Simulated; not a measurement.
How long does PBE0 take for C2H5BClN?

C2H5BClN (SMILES BC(Cl)=NC) has 10 atoms, and is taken here as neutral and with spin multiplicity 1. A geometry optimisation at the PBE0-D4/def2-TZVP level (191 basis functions) took 3.3 min, on 4 threads of an Arm Neoverse V1. Every run below took under five minutes.

Neighbour distances at the start include: C–Cl 1.83 Å, C–N 1.27 to 1.44 Å, B–C 1.56 Å, C–H 1.11 Å. Geometry optimisation, computed with an electronic-structure code. Settings: def2-TZVP (191 functions). PBE0-D4 took 3.3 min on 4 threads of an Arm Neoverse V1. Result: energy −618.75240 hartree, dipole 7.87 D.

Neighbour distances at the start include: C–Cl 1.74 Å, C–N 1.29 to 1.40 Å, B–C 1.52 Å, C–H 1.08 to 1.14 Å. Geometry optimisation, computed with an electronic-structure code. Settings: def2-SVP (99 functions). PBE-D4 took 7.5 s on 4 threads of an Arm Neoverse V1. Result: energy −618.31879 hartree, dipole 1.25 D.

The PBE0-D4/def2-TZVP run was launched with:
    dft run in.yaml --threads 4 --pin off --events-out ev --progress --plain --max-ram 10444MiB

Each time is the wall time of a single run on a host shared with other jobs, which makes it rough. The program was a development build of December 2026, and later builds may differ in speed. Unless noted, its times include a search for a lower state from other starts. Results belong to these settings; their convergence is not shown here.
